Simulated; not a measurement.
# Timings for WSe2: PBE, CCSD(T) and more

WSe2 has 3 atoms, and is taken here as neutral and with spin multiplicity 1. A run at the CCSD(T)/def2-TZVPP level (152 basis functions) needed 16 s, on 4 threads of an AMD EPYC 9R45 (Zen 5), building on an earlier run.

Neighbour distances: W–Se 2.24 Å. Single points, computed with an electronic-structure code. Settings: no search from other starts; core potential; started from an earlier run. Hardware for each run: 4 threads of an AMD EPYC 9R45 (Zen 5).

| Method | Basis | Energy (hartree) | Correlation energy (hartree) | HOMO–LUMO gap (eV) | Dipole (D) | Wall time | Notes |
| --- | --- | --- | --- | --- | --- | --- | --- |
| LDA | def2-TZVP (136 functions) | −4863.28398 | – | 0.36 | – | 0.40 s |  |
| PBE-D4 | def2-TZVP (136 functions) | −4869.55070 | – | 0.41 | – | 0.55 s |  |
| r²SCAN-D4 | def2-TZVP (136 functions) | −4870.22367 | – | 0.71 | – | 1.2 s |  |
| LC-ωPBE | def2-TZVP (136 functions) | −4869.51497 | – | 7.10 | – | 1.8 s |  |
| PBE0-D4 | def2-TZVP (136 functions) | −4869.62937 | – | 2.31 | 2.39 | 1.4 s | also forces |
| r²SCANh-D4 | def2-TZVP (136 functions) | −4870.18774 | – | 1.43 | – | 1.4 s |  |
| PBE-QIDH | def2-TZVP (136 functions) | −4868.86589 | – | – | – | 2.0 s | 18 frozen orbitals |
| MP2 | def2-TZVP (136 functions) | −4866.99089 | −0.93418 | – | – | 1.4 s | 18 frozen orbitals |
| RPA@PBE | def2-TZVP (136 functions) | −4867.31086 | −1.32562 | – | – | 3.8 s | 18 frozen orbitals |
| CCSD(T) | def2-TZVPP (152 functions) | −4867.09309 | −1.03270 | – | – | 16 s | 18 frozen orbitals |

No ratio to PBE-D4/def2-TZVP is drawn for the higher levels, because of different settings or a start from an earlier run. The T1 diagnostic reaches 0.073, so coupled cluster is less dependable here than usual.

The CCSD(T)/def2-TZVPP run was launched with `dft run in.yaml --threads 4 --pin off --events-out ev --progress --plain --max-ram 3916MiB`.

Times are wall-clock times, each measured once on a host shared with other jobs, which makes it rough. The program was a development build of December 2026, and later builds may differ in speed. Results belong to these settings; their convergence is not shown here.
